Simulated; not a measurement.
# How long does CCSD(T) take for C2H4FMg?

C2H4FMg has 8 atoms, and is taken here with a charge of +1 and with spin multiplicity 1. A run at the CCSD(T)/def2-TZVPP level (181 basis functions) took 82 s, on 2 threads of an Arm Neoverse V2. Every run below took under five minutes.

Neighbour distances: Mg–C 2.05 to 2.37 Å, F–H 0.94 Å, C–H 1.09 Å. No bond of normal length joins C2H3Mg and HF, which come within 1.69 Å. Single points, run with an electronic-structure code. Settings: def2-TZVPP (181 functions). Each one ran with 2 threads of an Arm Neoverse V2.

| Method | Energy (hartree) | Correlation energy (hartree) | HOMO–LUMO gap (eV) | Wall time | Notes |
| --- | --- | --- | --- | --- | --- |
| PBE-D4 | −377.76288 | – | – | 4.4 s |  |
| r²SCAN-D4 | −377.96210 | – | – | 11 s |  |
| B3LYP-D4 | −378.12283 | – | – | 4.8 s |  |
| PBE0-D4 | −377.78466 | – | 1.64 | 3.1 s |  |
| ωB97M-V | −378.01608 | – | – | 21 s |  |
| CCSD(T) | −377.51431 | −0.81367 | – | 82 s | 4 frozen orbitals |

With matching settings and hardware, r²SCAN-D4 took about 2.4 times as long as PBE-D4, ωB97M-V about 4.7 times and CCSD(T) about 19 times.

The CCSD(T) run was launched with `dft run in.yaml --threads 2 --pin off --events-out ev --progress --plain --max-ram 4352MiB`.

Times are wall-clock times, each measured once on a host shared with other jobs, which makes it rough. The times of the program are those of a development build of December 2026. Unless noted, its times include a search for a lower state from other starts. The results hold for the settings shown, and need not be converged.
